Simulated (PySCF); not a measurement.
# CH5Al: results and run times by method

The system is CH5Al in a periodic box. A run at the G₀W₀@PBE0 level (7 atoms, 1×1×1 k mesh) needed 20 s in PySCF, on 2 threads of an Arm Neoverse V1, building on an earlier run. Every run below took under a minute.

Cell: 7 atoms, edges of 13.000, 12.000 and 12.000 Å, angles of 90°. Single points, computed with PySCF 2.14.0. Settings: Gaussian basis pob-tzvp-rev2 (all-electron); a 1×1×1 k mesh; no spin polarisation; integrals read from an earlier run. Each run used 2 threads of an Arm Neoverse V1.
- RPA@PBE (6 frozen bands; time includes a second solve with a finite-size correction): 20 s; correlation energy −1.649 eV/atom
- G₀W₀@PBE0 (6 frozen bands): 20 s; gap 12.87 eV

No cost ratio is given, because of a start from an earlier run. The 12.87 eV of G₀W₀@PBE0 is a quasiparticle gap; its starting point has 8.12 eV.

The G₀W₀@PBE0 run was launched with `OMP_NUM_THREADS=2 python -u run.py > log`.

Each time is the wall time of a single run on a shared host, where other jobs can slow it. Gaps lie between the cell's highest filled and lowest empty level on the k mesh. Results belong to these settings; their convergence is not shown here.
